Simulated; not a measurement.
# How long does B3LYP take for C5H8O2?

C5H8O2 (SMILES CC1CCC(=O)O1) has 15 atoms, and is taken here as neutral and with spin multiplicity 3, which need not be its ground state. A run at the B3LYP/def2-mTZVPP level (183 basis functions) took 7.5 s, on 8 threads of an Arm Neoverse V1. Every run below took under a minute.

Neighbour distances: C–O 1.19 to 1.44 Å, C–C 1.51 to 1.53 Å, C–H 1.09 Å. Single point with forces, computed with an electronic-structure code. Settings: aug-cc-pVDZ (233 functions); unrestricted. BLYP-D4 took 11 s on 8 threads of an Arm Neoverse V1. Result: energy −345.56074 hartree, dipole 2.76 D.

Another geometry was used too. Neighbour distances: C–O 1.23 to 1.63 Å, C–C 1.42 to 1.70 Å, C–H 0.93 to 1.20 Å. The geometry need not be a minimum. Single point, computed with an electronic-structure code. Settings: def2-mTZVPP (183 functions); unrestricted. B3LYP took 7.5 s on 8 threads of an Arm Neoverse V1. Result: energy −345.64636 hartree.

The B3LYP/def2-mTZVPP run was launched with `dft run in.yaml --threads 8 --pin off --events-out ev --progress --plain --max-ram 18278MiB`.

Each time is the wall time of a single run on a shared host, where other jobs can slow it. The times of the program are those of a development build of December 2026. Unless noted, its times include a search for a lower state from other starts. Results belong to these settings; their convergence is not shown here.
